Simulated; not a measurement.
# CH7OS: results and run times by method

CH7OS has 10 atoms, and is taken here with a charge of +1 and with spin multiplicity 1. A run at the CCSD(T)/def2-TZVPP level (202 basis functions) finished in 38 s, on 4 threads of an Arm Neoverse V1. Every run below took under a minute.

Neighbour distances: C–S 1.80 Å, S–H 1.35 to 1.43 Å, O–H 0.96 Å, C–H 1.09 Å. No bond of normal length joins H2O and CH5S, which come within 1.54 Å. Single points, run with an electronic-structure code. Settings: def2-TZVPP (202 functions). Each run used 4 threads of an Arm Neoverse V1.

| Method | Energy (hartree) | Correlation energy (hartree) | HOMO–LUMO gap (eV) | Wall time | Notes |
| --- | --- | --- | --- | --- | --- |
| PBE-D4 | −515.21816 | – | – | 1.1 s |  |
| r²SCAN-D4 | −515.43523 | – | – | 2.5 s |  |
| B3LYP-D4 | −515.56029 | – | – | 2.4 s |  |
| PBE0-D4 | −515.25920 | – | 9.32 | 1.9 s |  |
| ωB97M-V | −515.43766 | – | – | 6.0 s |  |
| CCSD(T) | −514.83578 | −0.69252 | – | 38 s | 7 frozen orbitals |

On like hardware and at like settings, r²SCAN-D4 took about 2.4 times as long as PBE-D4, ωB97M-V about 5.7 times and CCSD(T) about 36 times.

The CCSD(T) run was launched with `dft run in.yaml --threads 4 --pin off --events-out ev --progress --plain --max-ram 9574MiB`.

Times are wall-clock times, each measured once on a host shared with other jobs, which makes it rough. The times of the program are those of a development build of December 2026. Unless noted, its times include a search for a lower state from other starts. The results hold for the settings shown, and need not be converged.
